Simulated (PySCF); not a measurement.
# How long does PBE0 take for C5H10GeSi?

C5H10GeSi (SMILES C#C[CH]([GeH3])[SiH2]C=C) has 17 atoms, and is taken here as neutral and with spin multiplicity 1. An NMR calculation at the PBE0/pcSseg-1 level (200 basis functions) finished in 60 s in PySCF, on 1 thread of an Arm Neoverse N1. Every run below took under five minutes.

Neighbour distances include: Ge–C 1.98 Å, Si–C 1.87 to 1.90 Å, C–C 1.21 to 1.44 Å, Ge–H 1.54 Å. NMR calculations, run with PySCF 2.14.0 (with in-house routines). Settings: pcSseg-1 (200 functions); density fitting. Each one ran with 1 thread of an Arm Neoverse N1.

| Method | Mean C shielding (ppm) | Mean H shielding (ppm) | HOMO–LUMO gap (eV) | Wall time | Notes |
| --- | --- | --- | --- | --- | --- |
| CAM-B3LYP | 92.3 | 27.07 | 9.00 | 78 s |  |
| PBE0 | 95.1 | 26.79 | 6.76 | 60 s | continuum solvent, dimethylsulfoxide |

No cost ratio is given, since the runs differ in settings.

Each time is the wall time of a single run on a host shared with other jobs, which makes it rough. Results belong to these settings; their convergence is not shown here.
